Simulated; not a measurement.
# C3H3CaLi at 2 levels of theory: results, times and hardware

C3H3CaLi has 8 atoms, and is taken here as neutral and with spin multiplicity 1. A run at the r²SCAN-D4/def2-SVP level (90 basis functions) finished in 1.4 s, on 2 threads of an Intel Xeon Platinum 8488C (Sapphire Rapids). Every run below took under ten seconds.

Neighbour distances include: Ca–C 2.55 to 3.14 Å, Li–Ca 2.66 Å, C–C 1.26 to 1.35 Å, Li–C 2.15 Å. Single points, computed with an electronic-structure code. Each run used 2 threads of an Intel Xeon Platinum 8488C (Sapphire Rapids).

| Method | Basis | Energy (hartree) | Wall time | Notes |
| --- | --- | --- | --- | --- |
| r²SCAN-D4 | def2-SVP (90 functions) | −800.85247 | 1.4 s | no search from other starts |
| HF | STO-3G (36 functions) | −791.15826 | 0.18 s |  |

No ratio is drawn from the two times, since the runs differ in settings.

The r²SCAN-D4/def2-SVP run was launched with `dft run input.yaml --threads 2 --pin off --max-ram 4350MiB --events-out events.jsonl --progress --plain --runs-dir runs`.

Each time is the wall time of a single run on a host shared with other jobs, which makes it rough. The times of the program are those of a development build of December 2026. Unless noted, its times include a search for a lower state from other starts. The results hold for the settings shown, and need not be converged.
